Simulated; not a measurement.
# C2H8B2Si at 8 levels of theory: results, times and hardware

C2H8B2Si (SMILES [SiH3]BB1CC1) has 13 atoms, and is taken here as neutral and with spin multiplicity 1. A run at the CCSD(T)/def2-TZVPP level (278 basis functions) needed 2.7 min, on 4 threads of an Arm Neoverse V2. Every run below took under five minutes.

Neighbour distances include: B–Si 2.02 Å, C–C 1.49 Å, B–C 1.56 Å, B–B 1.57 Å. Single points, run with an electronic-structure code. Each one ran with 4 threads of an Arm Neoverse V2.

| Method | Basis | Energy (hartree) | Correlation energy (hartree) | HOMO–LUMO gap (eV) | Dipole (D) | Wall time | Notes |
| --- | --- | --- | --- | --- | --- | --- | --- |
| PBE-D4 | def2-TZVPP (278 functions) | −419.84487 | – | 3.51 | 1.54 | 2.8 s | also forces |
| r²SCAN-D4 | def2-TZVPP (278 functions) | −420.07914 | – | 3.92 | 1.49 | 4.9 s | also forces |
| B3LYP-D4 | def2-TZVPP (278 functions) | −420.24283 | – | 5.07 | 1.35 | 5.0 s | also forces |
| PBE0-D4 | def2-TZVPP (278 functions) | −419.90056 | – | 5.42 | – | 3.0 s |  |
| ωB97X-V | def2-TZVPP (278 functions) | −420.10895 | – | 9.77 | – | 8.0 s |  |
| B2PLYP | def2-TZVPP (278 functions) | −419.93000 | – | – | – | 6.0 s | 9 frozen orbitals |
| MP2 | def2-QZVPP (538 functions) | −419.37749 | −0.69847 | – | – | 28 s | 9 frozen orbitals |
| CCSD(T) | def2-TZVPP (278 functions) | −419.41366 | −0.74933 | – | – | 2.7 min | 9 frozen orbitals |

On like hardware and at like settings, r²SCAN-D4/def2-TZVPP took about 1.8 times as long as PBE-D4/def2-TZVPP, and B3LYP-D4/def2-TZVPP about 1.8 times. No ratio to PBE-D4/def2-TZVPP is drawn for the other higher levels, since the runs differ in settings.

The CCSD(T)/def2-TZVPP run was launched with `dft run in.yaml --threads 4 --pin off --events-out ev --progress --plain --max-ram 10444MiB`.

Times are wall-clock times, each measured once on a shared host, where other jobs can slow it. The program was a development build of December 2026, and later builds may differ in speed. Unless noted, its times include a search for a lower state from other starts. Results belong to these settings; their convergence is not shown here.
